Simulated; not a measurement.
# TcHO4 at 11 levels of theory: results, times and hardware

TcHO4 has 6 atoms, and is taken here as neutral and with spin multiplicity 1. A run at the CCSD(T)/def2-TZVPP level (194 basis functions) took 2.0 min, on 4 threads of an Arm Neoverse V2, building on an earlier run. Every run below took under five minutes.

Neighbour distances: Tc–O 1.66 to 1.84 Å, O–H 0.97 Å. Single points, run with an electronic-structure code. Settings: no search from other starts. Each run used 4 threads of an Arm Neoverse V2.

| Method | Basis | Energy (hartree) | Correlation energy (hartree) | HOMO–LUMO gap (eV) | Dipole (D) | Wall time | Notes |
| --- | --- | --- | --- | --- | --- | --- | --- |
| BLYP-D4 | def2-TZVP (170 functions) | −382.54886 | – | 3.93 | – | 1.4 s | core potential; started from an earlier run |
| PBE-D4 | def2-TZVP (170 functions) | −382.32005 | – | 3.96 | 2.75 | 1.4 s | core potential; started from an earlier run; also forces |
| r²SCAN-D4 | def2-TZVP (170 functions) | −382.46898 | – | 4.29 | – | 2.5 s | core potential; started from an earlier run |
| HF | STO-3G (48 functions) | −4459.13579 | – | 13.16 | – | 0.30 s |  |
| B3LYP-D4 | def2-TZVP (170 functions) | −382.56602 | – | 5.74 | – | 1.8 s | core potential; started from an earlier run |
| PBE0-D4 | def2-TZVP (170 functions) | −382.19706 | – | 6.23 | – | 1.6 s | core potential; started from an earlier run |
| r²SCAN0-D4 | def2-TZVP (170 functions) | −382.30102 | – | 6.48 | – | 3.0 s | core potential; started from an earlier run |
| PBE-QIDH | def2-TZVP (170 functions) | −382.06259 | – | – | – | 3.1 s | 4 frozen orbitals; core potential; started from an earlier run |
| MP2 | def2-TZVP (170 functions) | −381.81046 | −1.66248 | – | – | 1.9 s | 4 frozen orbitals; core potential; started from an earlier run |
| RPA@PBE | def2-TZVP (170 functions) | −382.25057 | −2.19358 | – | – | 2.9 s | 4 frozen orbitals; core potential; started from an earlier run |
| CCSD(T) | def2-TZVPP (194 functions) | −381.85866 | −1.69487 | – | – | 2.0 min | 4 frozen orbitals; core potential; started from an earlier run |

No ratio to PBE-D4/def2-TZVP is drawn for the higher levels, since the runs differ in settings.

Neighbour distances at the start: Tc–O 1.69 to 1.87 Å, O–H 0.98 Å. Geometry optimisations, computed with an electronic-structure code. Settings: def2-SVP (92 functions); core potential.

| Method | Energy (hartree) | Dipole (D) | Wall time | Hardware |
| --- | --- | --- | --- | --- |
| r²SCAN-D4 | −382.06899 | 2.95 | 27 s | 1 thread, Intel Xeon 6975P-C (Granite Rapids) |
| PBE0-D4 | −381.80063 | 2.88 | 39 s | 1 thread, Arm Neoverse V2 |

No ratio is drawn from the two times, since the runs differ in hardware.

The CCSD(T)/def2-TZVPP run was launched with `dft run in.yaml --threads 4 --pin off --events-out ev --progress --plain --max-ram 3916MiB`.

Times are wall-clock times, each measured once on a shared host, where other jobs can slow it. The times of the program are those of a development build of December 2026. Unless noted, its times include a search for a lower state from other starts. The results hold for the settings shown, and need not be converged.
